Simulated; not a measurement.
BNH6O2: results and run times by method

BNH6O2 has 10 atoms, and is taken here as neutral and with spin multiplicity 1. A geometry optimisation at the B3LYP/def2-SVP level (86 basis functions) finished in 18 s, on 2 threads of an Arm Neoverse V2.

Neighbour distances at the start include: B–O 1.37 Å, B–N 1.41 Å, O–H 0.96 to 0.98 Å, N–H 1.01 Å. No bond of normal length joins BNH4O and H2O, which come within 1.87 Å. Geometry optimisation, computed with an electronic-structure code. Settings: def2-SVP (86 functions). B3LYP took 18 s on 2 threads of an Arm Neoverse V2. Result: energy −233.58110 hartree, dipole 2.56 D.

Neighbour distances at the start include: B–O 1.38 Å, B–N 1.49 Å, O–H 0.98 to 0.99 Å, N–H 1.02 Å. No bond of normal length joins BNH4O and H2O, which come within 2.26 Å. Geometry optimisation, computed with an electronic-structure code. Settings: 6-31G* (72 functions). PBE-D4 took 29 s on 1 thread of an Intel Xeon 6975P-C (Granite Rapids). Result: energy −233.45619 hartree, dipole 2.57 D.

The B3LYP/def2-SVP run was launched with:
    dft run input.yaml --threads 2 --pin off --max-ram 3072MiB --backend cpu --events-out ev --progress --plain --runs-dir out

Each time is the wall time of a single run on a host shared with other jobs, which makes it rough. The program was a development build of December 2026, and later builds may differ in speed. Unless noted, its times include a search for a lower state from other starts. Results belong to these settings; their convergence is not shown here.
